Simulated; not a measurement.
# The cost of calculations on C4H6Al

C4H6Al has 11 atoms, and is taken here with a charge of +1 and with spin multiplicity 1. A run at the r²SCAN-D4/def2-SVP level (104 basis functions) finished in 3.3 s, on 2 threads of an AMD EPYC (Zen 3). Every run below took under ten seconds.

Neighbour distances: Al–C 1.99 to 2.25 Å, C–C 1.28 to 1.61 Å, Al–H 1.51 Å, C–H 1.06 to 1.11 Å. Single points, computed with an electronic-structure code. Each run used 2 threads of an AMD EPYC (Zen 3).
- r²SCAN-D4 (def2-SVP, 104 functions; no search from other starts): 3.3 s; energy −397.77350 hartree
- HF (STO-3G, 35 functions): 0.45 s; energy −391.83705 hartree

No ratio is drawn from the two times, since the runs differ in settings.

The r²SCAN-D4/def2-SVP run was launched with `dft run input.yaml --threads 2 --pin off --max-ram 4350MiB --events-out events.jsonl --progress --plain --runs-dir runs`.

Times are wall-clock times, each measured once on a shared host, where other jobs can slow it. The times of the program are those of a development build of December 2026. Unless noted, its times include a search for a lower state from other starts. Results belong to these settings; their convergence is not shown here.
